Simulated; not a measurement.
# How long does HSE06 take for Cd3ZnS4?

The system is a crystal of composition Cd3ZnS4. A run at the HSE06 level (8 atoms, 6×6×4 k mesh) took 30 min, on 4 threads of an AMD EPYC (Zen 3).

Cell: 8 atoms, space group Cm, edges of 4.018, 6.993 and 7.001 Å, angles of 99.4°, 90° and 106.7°, 23.21 Å³ per atom. Single points with forces, stress and bands on a path, run with an electronic-structure code. Settings: plane waves to 420 eV with PAW; no spin polarisation.

| Method | k mesh | Gap (eV) | Pressure (GPa) | Largest force (eV/Å) | Wall time | Hardware | Notes |
| --- | --- | --- | --- | --- | --- | --- | --- |
| PBEsol | 8×8×4 | 1.14 | 0.0 | 0.001 | 59 s | 4 threads, Intel Xeon at 2.7 GHz |  |
| HSE06 | 6×6×4 | 2.34 | 2.2 | 0.062 | 30 min | 4 threads, AMD EPYC (Zen 3) | also fields on a grid |

No ratio is drawn from the two times, since the runs differ in hardware and settings.

Starting cell: 8 atoms, space group Cm, edges of 7.729, 7.729 and 6.997 Å, angles of 116.7°, 116.7° and 30.2°, 23.24 Å³ per atom. Relaxation of cell and atoms, run with an electronic-structure code. Further output: fields on a grid. Settings: plane waves to 500 eV with PAW; a 6×6×4 k mesh; no spin polarisation. r²SCAN+rVV10 took 3.9 min on 2 threads of an AMD EPYC 7R13 (Zen 3). Result: relaxed volume 23.51 Å³/atom, gap 1.72 eV.

The HSE06 run was launched with `dft run input.yaml --threads 4 --pin off --max-ram 10240MiB --backend cpu --events-out ev --progress --plain --runs-dir out`.

Each time is the wall time of a single run on a shared host, where other jobs can slow it. The program was a development build of December 2026, and later builds may differ in speed. Gaps are read on the k mesh, which can miss the band edges. Results belong to these settings; their convergence is not shown here.
